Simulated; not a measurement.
# C10H28In2N2 at 7 levels of theory: results, times and hardware

C10H28In2N2 has 42 atoms, and is taken here as neutral and with spin multiplicity 1. A run at the RPA@PBE/def2-SVP level (360 basis functions) needed 9.0 s, on one NVIDIA H100 GPU and 2 threads of an AMD EPYC 7R13 (Zen 3), building on an earlier run.

Neighbour distances include: In–In 3.35 Å, In–N 2.27 to 2.28 Å, In–C 2.20 to 2.21 Å, C–N 1.47 Å. Single points, run with an electronic-structure code. Settings: core potential. Each run used one NVIDIA H100 GPU and 2 threads of an AMD EPYC 7R13 (Zen 3).

| Method | Basis | Energy (hartree) | Correlation energy (hartree) | HOMO–LUMO gap (eV) | Dipole (D) | Wall time | Notes |
| --- | --- | --- | --- | --- | --- | --- | --- |
| PBE-D4 | def2-SVP (360 functions) | −886.66630 | – | 4.53 | – | 6.0 s | no search from other starts; started from an earlier run |
| r²SCAN-D4 | def2-TZVP (640 functions) | −887.74880 | – | 4.81 | 0.34 | 7.0 s | no search from other starts; density fitting; started from an earlier run; also forces |
| HF | def2-mTZVP (384 functions) | −882.40426 | – | – | 0.38 | 5.5 s | also forces |
| PBE0-D4 | def2-SVP (360 functions) | −886.76017 | – | 6.49 | – | 11 s | no search from other starts; started from an earlier run |
| B2PLYP | def2-TZVP (640 functions) | −886.97573 | – | – | – | 9.0 s | 20 frozen orbitals; no search from other starts; density fitting; started from an earlier run |
| MP2 | def2-SVP (360 functions) | −883.94387 | −2.01972 | – | – | 4.1 s | 20 frozen orbitals; no search from other starts; started from an earlier run |
| RPA@PBE | def2-SVP (360 functions) | −885.17386 | −3.38171 | – | – | 9.0 s | 20 frozen orbitals; no search from other starts; started from an earlier run |

No ratio to PBE-D4/def2-SVP is drawn for the higher levels, because of different settings or a start from an earlier run.

The RPA@PBE/def2-SVP run was launched with `dft run in.yaml --threads 2 --pin off --events-out ev --progress --plain --max-ram 22528MiB --backend cuda --devices 0, --max-vram 18GiB`.

Times are wall-clock times, each measured once on a shared host, where other jobs can slow it. Other jobs may have used the GPU too. The program was a development build of December 2026, and later builds may differ in speed. Unless noted, its times include a search for a lower state from other starts. Results belong to these settings; their convergence is not shown here.
